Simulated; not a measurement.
Li3ZrN2: results and run times by method

The system is a crystal of composition Li3ZrN2. A run at the r²SCAN level (6 atoms, 10×10×4 k mesh) finished in 27 s, on 1 thread of an Intel Xeon at 2.7 GHz. Every run below took under five minutes.

Cell: 6 atoms, space group P4mm, edges of 3.182, 3.182 and 8.647 Å, angles of 90°, 14.59 Å³ per atom. Single points with forces and stress, computed with an electronic-structure code. Settings: a 10×10×4 k mesh; no spin polarisation. Each run used 1 thread of an Intel Xeon at 2.7 GHz.

Method  Basis        Gap (eV)  Pressure (GPa)  Largest force (eV/Å)  Wall time  Notes
PBE     PAW, 420 eV  none      0.0             0.002                 1.8 min    also bands on a path, DOS, Bader charges and populations
r²SCAN  PAW, 500 eV  none      −0.8            0.338                 27 s

No cost ratio is given, since the runs differ in settings.

The r²SCAN run was launched with:
    dft run input.yaml --threads 1 --pin off --max-ram 2560MiB --backend cpu --events-out ev --progress --plain --runs-dir out

Times are wall-clock times, each measured once on a shared host, where other jobs can slow it. The times of the program are those of a development build of December 2026. Results belong to these settings; their convergence is not shown here.
